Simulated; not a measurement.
# CH5BFO at 3 levels of theory: results, times and hardware

CH5BFO (SMILES C[OH+]BF) has 9 atoms, and is taken here with a charge of +1 and with spin multiplicity 1. A run at the CCSD(T)/def2-TZVP level (154 basis functions) finished in 38 s, on 2 threads of an Intel Xeon at 2.5 GHz (Skylake/Cascade Lake). Every run below took under a minute.

Neighbour distances include: C–O 1.50 Å, B–F 1.29 Å, B–O 1.45 Å, O–H 0.98 Å. Single points, computed with an electronic-structure code. Hardware for each run: 2 threads of an Intel Xeon at 2.5 GHz (Skylake/Cascade Lake).

| Method | Basis | Energy (hartree) | Correlation energy (hartree) | HOMO–LUMO gap (eV) | Wall time | Notes |
| --- | --- | --- | --- | --- | --- | --- |
| PBE0 | def2-TZVPD (199 functions) | −240.64796 | – | 10.74 | 6.9 s | also forces |
| CCSD(T) | def2-TZVP (154 functions) | −240.46936 | −0.78825 | – | 38 s | 4 frozen orbitals |

No cost ratio is given, since the runs differ in settings.

Another geometry was used too. Neighbour distances include: C–O 1.45 Å, B–F 1.29 Å, B–O 1.39 Å, O–H 0.98 Å. Single point, run with an electronic-structure code. Settings: def2-SVP (81 functions); no search from other starts. r²SCAN-D4 took 1.7 s on 2 threads of an Intel Xeon at 2.5 GHz (Skylake/Cascade Lake). Result: energy −240.49676 hartree.

The CCSD(T)/def2-TZVP run was launched with `dft run input.yaml --threads 2 --pin off --max-ram 4350MiB --events-out events.jsonl --progress --plain --runs-dir runs`.

Times are wall-clock times, each measured once on a host shared with other jobs, which makes it rough. The times of the program are those of a development build of December 2026. Unless noted, its times include a search for a lower state from other starts. Results belong to these settings; their convergence is not shown here.
